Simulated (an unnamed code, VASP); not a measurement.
# Timings for GeSi15C15: PBE, r²SCANh and more

The system is a supercell of composition GeSi15C15 with a charge of +2 per cell. A run at the r²SCANh level (31 atoms, 1×1×1 k mesh) took 6.6 min in VASP, with 1 MPI rank on an Intel Xeon.

Cell: 31 atoms, edges of 6.188, 6.188 and 10.129 Å, angles of 90°, 90° and 120°, 10.83 Å³ per atom. Single points with forces and stress, computed with VASP 6.6.1. Settings: a 1×1×1 k mesh; no spin polarisation.

| Method | Basis | Largest force (eV/Å) | Wall time | Hardware | Notes |
| --- | --- | --- | --- | --- | --- |
| PBE | PAW (C, Ge_d, Si), 520 eV | 0.020 | 88 s | 1 MPI rank, Intel Xeon Platinum 8481C (Sapphire Rapids) |  |
| r²SCANh | PAW (C, Ge_d, Si), 580 eV | 0.210 | 6.6 min | 1 MPI rank, Intel Xeon | PRECFOCK = Fast |

No cost ratio is given, since the runs differ in hardware and settings. The time of r²SCANh includes a first step with PBE, which took 66 s.

Another structure of this composition: 31 atoms, edges of 7.586 Å, angles of 109.5°, 10.84 Å³ per atom. Single points with forces, computed with the unnamed code. Settings: no spin polarisation. Each one ran with 8 threads of an Arm Neoverse N1.

| Method | Basis | k mesh | Gap (eV) | Largest force (eV/Å) |
| --- | --- | --- | --- | --- |
| PBE | PAW (an earlier set), 420 eV | 2×2×2 shifted | 2.30 | 0.104 |
| r²SCAN | PAW (an earlier set), 500 eV | 1×1×1 shifted | 3.03 | 0.232 |

Each step of the r²SCANh run was launched with `mpirun -np 1 vasp_gam > vasp.out`.

Times are wall-clock times, each measured once on a host shared with other jobs, which makes it rough. The unnamed code was a development build of December 2026. Gaps lie between the cell's highest filled and lowest empty level on the k mesh. The 1×1×1 mesh is coarse, and a denser one would cost more. The results hold for the settings shown, and need not be converged.
